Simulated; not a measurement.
# How long does r²SCAN take for B2H2O2?

B2H2O2 has 6 atoms, and is taken here as neutral and with spin multiplicity 1. A run at the r²SCAN-D4/def2-SVP level (66 basis functions) finished in 1.7 s, on 2 threads of an Intel Xeon at 2.5 GHz (Skylake/Cascade Lake). Every run below took under ten seconds.

Neighbour distances: B–O 1.25 to 1.74 Å, B–B 1.72 Å, B–H 1.16 Å. Single points, computed with an electronic-structure code. Hardware for each run: 2 threads of an Intel Xeon at 2.5 GHz (Skylake/Cascade Lake).
- r²SCAN-D4 (def2-SVP, 66 functions; no search from other starts): 1.7 s; energy −201.13139 hartree
- HF (STO-3G, 22 functions): 0.24 s; energy −197.62384 hartree

No ratio is drawn from the two times, since the runs differ in settings.

The r²SCAN-D4/def2-SVP run was launched with `dft run input.yaml --threads 2 --pin off --max-ram 4350MiB --events-out events.jsonl --progress --plain --runs-dir runs`.

Each time is the wall time of a single run on a shared host, where other jobs can slow it. The times of the program are those of a development build of December 2026. Unless noted, its times include a search for a lower state from other starts. Results belong to these settings; their convergence is not shown here.
